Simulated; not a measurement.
# Timings for C4H5ClFN: r²SCAN, CCSD(T) and more

C4H5ClFN (SMILES N#CCCC(F)Cl) has 12 atoms, and is taken here as neutral and with spin multiplicity 1. A run at the CCSD(T)/def2-SVP level (127 basis functions) needed 31 s, on 2 threads of an Arm Neoverse V1.

Neighbour distances include: C–Cl 1.81 Å, C–F 1.36 Å, C–N 1.16 Å, C–C 1.46 to 1.53 Å. Single points, computed with an electronic-structure code. Each run used 2 threads of an Arm Neoverse V1.

| Method | Basis | Energy (hartree) | Correlation energy (hartree) | Wall time | Notes |
| --- | --- | --- | --- | --- | --- |
| MP2 | def2-TZVPP (298 functions) | −769.17911 | −1.28205 | 12 s | 11 frozen orbitals |
| CCSD(T) | def2-SVP (127 functions) | −768.47218 | −1.09649 | 31 s | 11 frozen orbitals |

No ratio is drawn from the two times, since the runs differ in settings.

Another geometry was used too. Neighbour distances include: C–Cl 1.79 Å, C–F 1.36 Å, C–N 1.14 Å, C–C 1.44 to 1.53 Å. Single point, computed with an electronic-structure code. Settings: def2-SVP (127 functions); no search from other starts. r²SCAN-D4 took 2.9 s on 2 threads of an Arm Neoverse V1. Result: energy −769.63792 hartree.

The CCSD(T)/def2-SVP run was launched with `dft run input.yaml --threads 2 --pin off --max-ram 4350MiB --events-out events.jsonl --progress --plain --runs-dir runs`.

Each time is the wall time of a single run on a shared host, where other jobs can slow it. The times of the program are those of a development build of December 2026. Unless noted, its times include a search for a lower state from other starts. The results hold for the settings shown, and need not be converged.
